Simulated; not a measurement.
# CH6AlNO2Si: results and run times by method

CH6AlNO2Si (SMILES [NH2][AlH][C](=O)O[SiH3]) has 12 atoms, and is taken here as neutral and with spin multiplicity 1. A run at the CCSD(T)/def2-TZVPP level (292 basis functions) finished in 6.2 min, on 4 threads of an Arm Neoverse V1. Every run below took under ten minutes.

Neighbour distances include: Si–O 1.70 Å, Al–N 1.76 Å, Al–C 2.01 Å, C–O 1.21 to 1.35 Å. Single points, run with an electronic-structure code. Each run used 4 threads of an Arm Neoverse V1.

| Method | Basis | Energy (hartree) | Correlation energy (hartree) | HOMO–LUMO gap (eV) | Dipole (D) | Wall time | Notes |
| --- | --- | --- | --- | --- | --- | --- | --- |
| PBE-D4 | def2-TZVPP (292 functions) | −778.48117 | – | 3.65 | 2.73 | 3.5 s | also forces |
| r²SCAN-D4 | def2-TZVPP (292 functions) | −778.86010 | – | 4.10 | 2.77 | 7.0 s | also forces |
| B3LYP-D4 | def2-TZVPP (292 functions) | −779.10338 | – | 5.52 | 2.74 | 7.5 s | also forces |
| PBE0-D4 | def2-TZVPP (292 functions) | −778.53187 | – | 5.97 | – | 4.6 s |  |
| ωB97X-V | def2-TZVPP (292 functions) | −778.87230 | – | 10.43 | – | 12 s |  |
| B2PLYP | def2-TZVPP (292 functions) | −778.63122 | – | – | – | 8.5 s | 14 frozen orbitals |
| MP2 | def2-QZVPP (548 functions) | −777.73513 | −1.10986 | – | – | 34 s | 14 frozen orbitals |
| CCSD(T) | def2-TZVPP (292 functions) | −777.70899 | −1.11173 | – | – | 6.2 min | 14 frozen orbitals |

On like hardware and at like settings, r²SCAN-D4/def2-TZVPP took about 2.0 times as long as PBE-D4/def2-TZVPP, and B3LYP-D4/def2-TZVPP about 2.2 times. No ratio to PBE-D4/def2-TZVPP is drawn for the other higher levels, since the runs differ in settings.

The CCSD(T)/def2-TZVPP run was launched with `dft run in.yaml --threads 4 --pin off --events-out ev --progress --plain --max-ram 10444MiB`.

Times are wall-clock times, each measured once on a host shared with other jobs, which makes it rough. The times of the program are those of a development build of December 2026. Unless noted, its times include a search for a lower state from other starts. Results belong to these settings; their convergence is not shown here.
